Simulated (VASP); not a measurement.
# How long does r²SCAN take for Ge2Sb2Se?

The system is a crystal of composition Ge2Sb2Se. A run at the r²SCAN level (5 atoms, 4×10×10 k mesh) needed 17 min in VASP, with 1 MPI rank on an Intel Xeon.

Cell: 5 atoms, space group Amm2, edges of 11.483, 4.151 and 4.151 Å, angles of 60.7°, 90° and 90°, 34.50 Å³ per atom. Single points with forces, stress and fields on a grid, computed with VASP 6.6.1. Settings: a 4×10×10 k mesh; no spin polarisation.

| Method | Basis | Gap (eV) | Pressure (GPa) | Largest force (eV/Å) | Wall time | Hardware |
| --- | --- | --- | --- | --- | --- | --- |
| PBE | PAW (Ge_d, Sb, Se), 520 eV | 0.17 | 0.1 | 0.033 | 5.0 min | 1 MPI rank, Intel Xeon 6975P-C (Granite Rapids) |
| r²SCAN | PAW (Ge_d, Sb, Se), 550 eV | 0.35 | −1.4 | 0.246 | 17 min | 1 MPI rank, Intel Xeon |

No ratio is drawn from the two times, since the runs differ in hardware and settings. The time of r²SCAN includes a first step with PBE, which took 5.0 min. A busy host probably lengthened the run of PBE.

Each step of the r²SCAN run was launched with `mpirun -np 1 vasp_std > vasp.out`.

Times are wall-clock times, each measured once on a shared host, where other jobs can slow it. Gaps are read on the k mesh, which can miss the band edges. Results belong to these settings; their convergence is not shown here.
